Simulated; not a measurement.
# What PBE and r²SCAN cost for Mg2Ru3Ni3C2

The system is a crystal of composition Mg2Ru3Ni3C2. A relaxation of cell and atoms at the r²SCAN level (10 atoms, 6×4×4 k mesh) needed 91 s, on 4 threads of an Intel Xeon 6975P-C (Granite Rapids). Every run below took under five minutes.

Starting cell: 10 atoms, space group Pmm2, edges of 3.922, 5.547 and 5.547 Å, angles of 90°, 12.07 Å³ per atom. Relaxations of cell and atoms, computed with an electronic-structure code. Settings: a 6×4×4 k mesh; no spin polarisation. Each run used 4 threads of an Intel Xeon 6975P-C (Granite Rapids).

| Method | Basis | Relaxed volume (Å³/atom) | Gap (eV) | Wall time |
| --- | --- | --- | --- | --- |
| PBE | PAW, 420 eV | 12.26 | none | 43 s |
| PBEsol | PAW, 420 eV | 11.87 | none | 39 s |
| r²SCAN | PAW, 500 eV | 12.00 | none | 91 s |

No ratio to PBE is drawn for r²SCAN, since the runs differ in settings.

The r²SCAN run was launched with `dft run input.yaml --threads 4 --pin off --max-ram 10240MiB --backend cpu --events-out ev --progress --plain --runs-dir out`.

Each time is the wall time of a single run on a shared host, where other jobs can slow it. The program was a development build of December 2026, and later builds may differ in speed. Results belong to these settings; their convergence is not shown here.
